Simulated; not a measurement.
CH8BGeInSe at 2 levels of theory: results, times and hardware

CH8BGeInSe has 13 atoms, and is taken here as neutral and with spin multiplicity 3, which need not be its ground state. A run at the B3LYP-D4/def2-TZVPP level (320 basis functions) needed 8.5 s, on one NVIDIA H100 GPU and 2 threads of an AMD EPYC 7R13 (Zen 3). Every run below took under ten seconds.

Neighbour distances include: In–Se 2.97 Å, Ge–Se 2.42 Å, In–B 2.26 Å, C–Se 1.96 Å. Single points with forces, run with an electronic-structure code. Settings: unrestricted; core potential.

Method        Basis                       Energy (hartree)  Dipole (D)  Wall time  Hardware                                            Notes
B3LYP-D4      def2-TZVPP (320 functions)  −4736.56215       1.75        8.5 s      1 × NVIDIA H100 + 2 threads, AMD EPYC 7R13 (Zen 3)  density fitting
BHLYP-D3(BJ)  def2-SVP (158 functions)    −4735.59923       1.74        9.5 s      2 threads, AMD EPYC 7R13 (Zen 3)

No cost ratio is given, since the runs differ in hardware and settings.

The B3LYP-D4/def2-TZVPP run was launched with:
    dft run in.yaml --threads 2 --pin off --events-out ev --progress --plain --max-ram 32768MiB --backend cuda --devices 0, --max-vram 18GiB

Each time is the wall time of a single run on a shared host, where other jobs can slow it. Other jobs may have used the GPU too. The times of the program are those of a development build of December 2026. Unless noted, its times include a search for a lower state from other starts. The results hold for the settings shown, and need not be converged.
